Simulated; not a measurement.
# Timings for In5Ga11N16: PBE, HSE06 and more

The system is a periodic cell of composition In5Ga11N16. A run at the HSE06 level (96 atoms, 1×1×1 k mesh) finished in 43 s, on one NVIDIA H100 GPU and 11 threads of an AMD EPYC 7R13 (Zen 3). Every run below took under a minute.

Cell: 96 atoms, space group P1, edges of 9.880, 11.398 and 10.704 Å, angles of 90°, 12.56 Å³ per atom. Single points with forces, populations and analysis of states, computed with an electronic-structure code. Settings: a 1×1×1 k mesh; no spin polarisation. Hardware for each run: one NVIDIA H100 GPU and 11 threads of an AMD EPYC 7R13 (Zen 3).

| Method | Basis | Gap (eV) | Largest force (eV/Å) | Wall time |
| --- | --- | --- | --- | --- |
| PBE | PAW, 420 eV | 0.94 | 0.085 | 5.2 s |
| r²SCAN | PAW, 500 eV | 1.29 | 0.101 | 9.8 s |
| HSE06 | PAW, 420 eV | 2.15 | 0.166 | 43 s |

No ratio to PBE is drawn for r²SCAN or HSE06, because of different settings or a GPU on a shared host. The gap is 1.21 eV wider with HSE06 than with PBE.

The HSE06 run was launched with `dft run in.yaml --threads 11 --pin off --max-ram 161500MiB --runs-dir r --events-out ev --progress --plain --backend cuda --devices 0, --max-vram 75GiB`.

Each time is the wall time of a single run on a host shared with other jobs, which makes it rough. Other jobs may have used the GPU too. The times of the program are those of a development build of December 2026. Gaps are read on the k mesh, which can miss the band edges. Results belong to these settings; their convergence is not shown here.
